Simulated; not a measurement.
Pb32Se33: results and run times by method

The system is a supercell of composition Pb32Se33 with a charge of −2 per cell. A run at the HSE06 level (65 atoms, 1×1×1 shifted k mesh) finished in 57 s, on one NVIDIA GB200 GPU and 8 threads of an Arm Neoverse V2. Every run below took under a minute.

Cell: 65 atoms, edges of 12.200 Å, angles of 90°, 27.94 Å³ per atom. Single point with forces, populations and analysis of states, run with an electronic-structure code. Settings: plane waves to 420 eV with PAW; a 1×1×1 shifted k mesh; no spin polarisation; symmetry off. HSE06 took 57 s on one NVIDIA GB200 GPU and 8 threads of an Arm Neoverse V2. Result: gap 1.32 eV, largest force 0.165 eV/Å.

Starting cell: 65 atoms, edges of 12.200 Å, angles of 90°, 27.94 Å³ per atom. Its atoms' positions may differ from those above. Relaxation of the atoms, run with an electronic-structure code. Further output: populations. Settings: plane waves to 420 eV with PAW; a 1×1×1 shifted k mesh; no spin polarisation; symmetry off. PBEsol took 18 s on one NVIDIA GB200 GPU and 8 threads of an Arm Neoverse V2. Result: gap 0.81 eV.

The HSE06 run was launched with:
    dft run in.yaml --threads 8 --pin off --max-ram 118750MiB --runs-dir r --events-out ev --progress --plain --backend cuda --devices 0, --max-vram 170GiB

Each time is the wall time of a single run on a host shared with other jobs, which makes it rough. Other jobs may have used the GPU too. The times of the program are those of a development build of December 2026. Gaps lie between the cell's highest filled and lowest empty level on the k mesh. The results hold for the settings shown, and need not be converged.
